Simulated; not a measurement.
# AlBSiH5 at 6 levels of theory: results, times and hardware

AlBSiH5 has 8 atoms, and is taken here as neutral and with spin multiplicity 2. A run at the CCSD(T)/def2-TZVPP level (185 basis functions) finished in 7.4 min, on 2 threads of an Arm Neoverse V2. Every run below took under ten minutes.

Neighbour distances include: Al–Si 2.51 Å, B–Si 1.90 Å, Al–B 2.34 Å, Si–H 1.49 Å. Single points, run with an electronic-structure code. Settings: def2-TZVPP (185 functions); unrestricted. Hardware for each run: 2 threads of an Arm Neoverse V2.

| Method | Energy (hartree) | Correlation energy (hartree) | Wall time | Notes |
| --- | --- | --- | --- | --- |
| PBE-D4 | −559.38374 | – | 3.8 s |  |
| r²SCAN-D4 | −559.64344 | – | 7.5 s |  |
| B3LYP-D4 | −559.77398 | – | 4.7 s |  |
| PBE0-D4 | −559.44244 | – | 4.9 s |  |
| ωB97M-V | −559.63805 | – | 15 s |  |
| CCSD(T) | −558.74661 | −0.36908 | 7.4 min | 11 frozen orbitals |

No ratio to PBE-D4 is drawn for the higher levels, because of different settings or searches for a lower state.

The CCSD(T) run was launched with `dft run in.yaml --threads 2 --pin off --events-out ev --progress --plain --max-ram 4352MiB`.

Each time is the wall time of a single run on a shared host, where other jobs can slow it. The program was a development build of December 2026, and later builds may differ in speed. Unless noted, its times include a search for a lower state from other starts. Results belong to these settings; their convergence is not shown here.
